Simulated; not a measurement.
# Timings for Sr8Zr8O23F: PBEsol and HSE06

The system is a supercell of composition Sr8Zr8O23F with a charge of −1 per cell. A run at the HSE06 level (40 atoms, 1×1×1 shifted k mesh) took 7.7 s, on one NVIDIA GB200 GPU and 8 threads of an Arm Neoverse V2. Every run below took under ten seconds.

Cell: 40 atoms, edges of 8.260 Å, angles of 90°, 14.09 Å³ per atom. Single point with forces, populations and analysis of states, computed with an electronic-structure code. Settings: plane waves to 420 eV with PAW; a 1×1×1 shifted k mesh; no spin polarisation; symmetry off. HSE06 took 7.7 s on one NVIDIA GB200 GPU and 8 threads of an Arm Neoverse V2. Result: gap 0.54 eV, largest force 0.124 eV/Å.

At one k point in this cell, the results of HSE06 may be off.

Starting cell: 40 atoms, edges of 8.260 Å, angles of 90°, 14.09 Å³ per atom. Its atoms' positions may differ from those above. Relaxation of the atoms, run with an electronic-structure code. Further output: populations. Settings: plane waves to 420 eV with PAW; a 1×1×1 shifted k mesh; no spin polarisation; symmetry off. PBEsol took 6.5 s on one NVIDIA GB200 GPU and 8 threads of an Arm Neoverse V2. Result: gap 0.18 eV.

The HSE06 run was launched with `dft run in.yaml --threads 8 --pin off --max-ram 118750MiB --runs-dir r --events-out ev --progress --plain --backend cuda --devices 0, --max-vram 170GiB`.

Times are wall-clock times, each measured once on a shared host, where other jobs can slow it. Other jobs may have used the GPU too. The times of the program are those of a development build of December 2026. Gaps lie between the cell's highest filled and lowest empty level on the k mesh. The 1×1×1 mesh is coarse, and a denser one would cost more. The results hold for the settings shown, and need not be converged.
